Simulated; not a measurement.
C2HClFIn: results and run times by method

C2HClFIn has 6 atoms, and is taken here with a charge of +1 and with spin multiplicity 2. A run at the MP2/def2-SVP level (91 basis functions) took 9.3 s, on 1 thread of an Arm Neoverse V2.

Neighbour distances include: In–Cl 2.45 Å, In–F 1.89 Å, In–C 2.07 Å, C–C 1.24 Å. Single points, run with an electronic-structure code. Settings: def2-SVP (91 functions); unrestricted; core potential. Hardware for each run: 1 thread of an Arm Neoverse V2.

Method   Energy (hartree)  Correlation energy (hartree)  Wall time  Notes
PBE      −825.94467        –                             9.6 s
SVWN5    −823.17787        –                             4.8 s
r²SCAN   −826.27180        –                             19 s
HF       −823.81652        –                             14 s
B3LYP    −826.39460        –                             8.4 s
PBE0-D4  −825.97688        –                             8.4 s
ωB97M-V  −826.18802        –                             37 s
MP2      −824.43552        −0.61899                      9.3 s      12 frozen orbitals

No ratio to PBE is drawn for the higher levels, because of searches for a lower state.

The MP2 run was launched with:
    dft run input.yaml --threads 1 --pin off --max-ram 3480MiB --events-out events.jsonl --progress --plain --runs-dir runs

Times are wall-clock times, each measured once on a host shared with other jobs, which makes it rough. The program was a development build of December 2026, and later builds may differ in speed. Unless noted, its times include a search for a lower state from other starts. Results belong to these settings; their convergence is not shown here.
